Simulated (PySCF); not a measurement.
# C8H6S2: results and run times by method

C8H6S2 (SMILES Sc1csc2ccccc12) has 16 atoms, and is taken here as neutral and with spin multiplicity 1. A run at the B3LYP/def2-SVP level (178 basis functions) needed 13 s in PySCF, on 1 thread of an Arm Neoverse V1. Every run below took under a minute.

Neighbour distances: C–S 1.73 to 1.76 Å, C–C 1.35 to 1.44 Å, S–H 1.33 Å, C–H 1.07 to 1.08 Å. NMR calculation, computed with PySCF 2.14.0 (with in-house routines). Settings: 6-31G* (160 functions); density fitting. WP04 took 24 s on 1 thread of an Arm Neoverse V1. Result: mean C shielding 66.4 ppm, mean H shielding 26.32 ppm, HOMO–LUMO gap 4.29 eV.

The geometry is the same as above. Single point, run with PySCF 2.14.0 (with in-house routines). Settings: def2-SVP (178 functions); density fitting. B3LYP took 13 s on 1 thread of an Arm Neoverse V1. Result: energy −1104.40248 hartree, HOMO–LUMO gap 4.68 eV, dipole 1.15 D.

Times are wall-clock times, each measured once on a host shared with other jobs, which makes it rough. The results hold for the settings shown, and need not be converged.
